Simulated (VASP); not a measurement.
# Sr3 at 2 levels of theory: results, times and hardware

The system is a slab of composition Sr3. A run at the r²SCAN level (3 atoms, 4×4×1 k mesh) finished in 9.4 min in VASP, with 1 MPI rank on an AMD EPYC (Zen 5). Every run below took under ten minutes.

Cell: 3 atoms, edges of 4.218, 4.218 and 22.887 Å, angles of 90°, 90° and 109.5°. Single points with forces and stress, run with VASP 6.6.1. Settings: plane waves to 520 eV with PAW (Sr_sv); a 4×4×1 k mesh; no spin polarisation.

| Method | Largest force (eV/Å) | Wall time | Hardware | Notes |
| --- | --- | --- | --- | --- |
| PBEsol | 0.206 | 2.2 min | 1 MPI rank, Intel Xeon Platinum 8259CL (Cascade Lake) | also fields on a grid |
| r²SCAN | 0.132 | 9.4 min | 1 MPI rank, AMD EPYC (Zen 5) |  |

No cost ratio is given, since the runs differ in hardware and settings. The time of r²SCAN includes a first step with PBE, which took 44 s.

Each step of the r²SCAN run was launched with `mpirun -np 1 vasp_std > vasp.out`.

Each time is the wall time of a single run on a shared host, where other jobs can slow it. Results belong to these settings; their convergence is not shown here.
